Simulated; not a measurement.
# Ga4As3P at 4 levels of theory: results, times and hardware

The system is a crystal of composition Ga4As3P. A run at the HSE06 level (8 atoms, 2×4×2 k mesh) needed 2.5 min, on 4 threads of an Arm Neoverse V1. Every run below took under five minutes.

Cell: 8 atoms, space group Pm, edges of 6.522, 3.957 and 6.848 Å, angles of 90°, 22.09 Å³ per atom. Single points with forces, stress and bands on a path, run with an electronic-structure code. Settings: no spin polarisation. Hardware for each run: 4 threads of an Arm Neoverse V1.

| Method | Basis | k mesh | Gap (eV) | Pressure (GPa) | Largest force (eV/Å) | Wall time | Notes |
| --- | --- | --- | --- | --- | --- | --- | --- |
| PBE | PAW, 420 eV | 4×6×4 | 0.73 | 2.7 | 0.054 | 35 s | also fields on a grid |
| r²SCAN | PAW, 500 eV | 4×6×4 | 1.17 | 0.0 | 0.003 | 31 s |  |
| HSE06 | PAW, 420 eV | 2×4×2 | 1.56 | 0.5 | 0.034 | 2.5 min |  |
| PBE0 | PAW, 420 eV | 2×4×2 | 2.22 | 0.3 | 0.033 | 2.5 min |  |

No ratio to PBE is drawn for r²SCAN, HSE06 or PBE0, since the runs differ in settings.

Starting cell: 8 atoms, space group Pm, edges of 6.600, 4.009 and 6.936 Å, angles of 90°, 22.94 Å³ per atom. Relaxation of cell and atoms, computed with an electronic-structure code. Further output: fields on a grid. Settings: plane waves to 500 eV with PAW; a 4×6×4 k mesh; no spin polarisation. r²SCAN took 2.2 min on 4 threads of an Arm Neoverse V1. Result: relaxed volume 22.09 Å³/atom, gap 1.17 eV.

The HSE06 run was launched with `dft run input.yaml --threads 4 --pin off --max-ram 6451MiB --backend cpu --events-out ev --progress --plain --runs-dir out`.

Each time is the wall time of a single run on a host shared with other jobs, which makes it rough. The times of the program are those of a development build of December 2026. Gaps are read on the k mesh, which can miss the band edges. The results hold for the settings shown, and need not be converged.
